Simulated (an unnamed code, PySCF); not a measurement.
The cost of calculations on Si2PH7

Si2PH7 has 10 atoms, and is taken here with a charge of +1 and with spin multiplicity 2. A run at the MP2/def2-SVP level (89 basis functions) finished in 3.6 s in PySCF, on 1 thread of an Arm Neoverse V1.

Neighbour distances: Si–P 2.28 Å, P–H 1.43 Å, Si–H 1.49 Å. Single point, run with the unnamed code. Settings: def2-TZVPD (192 functions); unrestricted PBE0. Result: energy −923.85085 hartree.

Another geometry was used too. Neighbour distances: Si–P 2.25 Å, P–H 1.42 Å, Si–H 1.49 Å. Single point, computed with PySCF 2.14.0. Settings: def2-SVP (89 functions); unrestricted. MP2 (15 frozen orbitals) took 3.6 s on 1 thread of an Arm Neoverse V1. Result: energy −922.37394 hartree, correlation energy −0.30291 hartree.

The MP2/def2-SVP run was launched with:
    OMP_NUM_THREADS=1 python run.py

Each time is the wall time of a single run on a host shared with other jobs, which makes it rough. The results hold for the settings shown, and need not be converged.
